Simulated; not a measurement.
Ga33N32 at 2 levels of theory: results, times and hardware

The system is a supercell of composition Ga33N32 with a charge of +3 per cell. A run at the HSE06 level (65 atoms, 1×1×1 shifted k mesh) finished in 22 s, on one NVIDIA GB300 GPU and 8 threads of an Arm Neoverse V2.

Cell: 65 atoms, edges of 8.996 Å, angles of 90°, 11.20 Å³ per atom. Single point with forces, populations and analysis of states, run with an electronic-structure code. Settings: plane waves to 420 eV with PAW; a 1×1×1 shifted k mesh; no spin polarisation; symmetry off. HSE06 took 22 s on one NVIDIA GB300 GPU and 8 threads of an Arm Neoverse V2. Result: gap 4.00 eV, largest force 0.227 eV/Å.

Starting cell: 65 atoms, edges of 8.996 Å, angles of 90°, 11.20 Å³ per atom. Its atoms' positions may differ from those above. Relaxation of the atoms, run with an electronic-structure code. Further output: populations. Settings: plane waves to 420 eV with PAW; a 1×1×1 shifted k mesh; no spin polarisation; symmetry off. PBEsol took 5.6 s on one NVIDIA GB300 GPU and 8 threads of an Arm Neoverse V2. Result: gap 2.70 eV.

The HSE06 run was launched with:
    dft run in.yaml --threads 8 --pin off --max-ram 118750MiB --runs-dir r --events-out ev --progress --plain --backend cuda --devices 0,

Times are wall-clock times, each measured once on a shared host, where other jobs can slow it. Other jobs may have used the GPU too. The program was a development build of December 2026, and later builds may differ in speed. Gaps lie between the cell's highest filled and lowest empty level on the k mesh. The 1×1×1 mesh is coarse, and a denser one would cost more. The results hold for the settings shown, and need not be converged.
